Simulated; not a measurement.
How long does CCSD(T) take for Ga2PCl3?

Ga2PCl3 has 6 atoms, and is taken here with a charge of +1 and with spin multiplicity 2. A run at the CCSD(T)/def2-SVP level (136 basis functions) finished in 1.7 min, on 4 threads of an Arm Neoverse N1, building on an earlier run. Every run below took under five minutes.

Neighbour distances: Ga–Ga 2.80 Å, Ga–Cl 2.13 to 2.40 Å, Ga–P 2.21 Å. Single points, run with an electronic-structure code. Settings: unrestricted; no search from other starts. Hardware for each run: 4 threads of an Arm Neoverse N1.

Method   Basis                      Energy (hartree)  Correlation energy (hartree)  Wall time  Notes
PBE-D4   def2-TZVP (244 functions)  −5570.32683       –                             10 s       started from an earlier run
LC-ωPBE  def2-TZVP (244 functions)  −5570.60355       –                             17 s       started from an earlier run
PBE0-D4  def2-TZVP (244 functions)  −5570.53646       –                             25 s
CCSD(T)  def2-SVP (136 functions)   −5565.57134       −0.94083                      1.7 min    38 frozen orbitals; started from an earlier run

No ratio to PBE-D4/def2-TZVP is drawn for LC-ωPBE/def2-TZVP, PBE0-D4/def2-TZVP or CCSD(T)/def2-SVP, because of different settings or a start from an earlier run.

The CCSD(T)/def2-SVP run was launched with:
    dft run in.yaml --threads 4 --pin off --events-out ev --progress --plain --max-ram 4787MiB

Times are wall-clock times, each measured once on a host shared with other jobs, which makes it rough. The program was a development build of December 2026, and later builds may differ in speed. The results hold for the settings shown, and need not be converged.
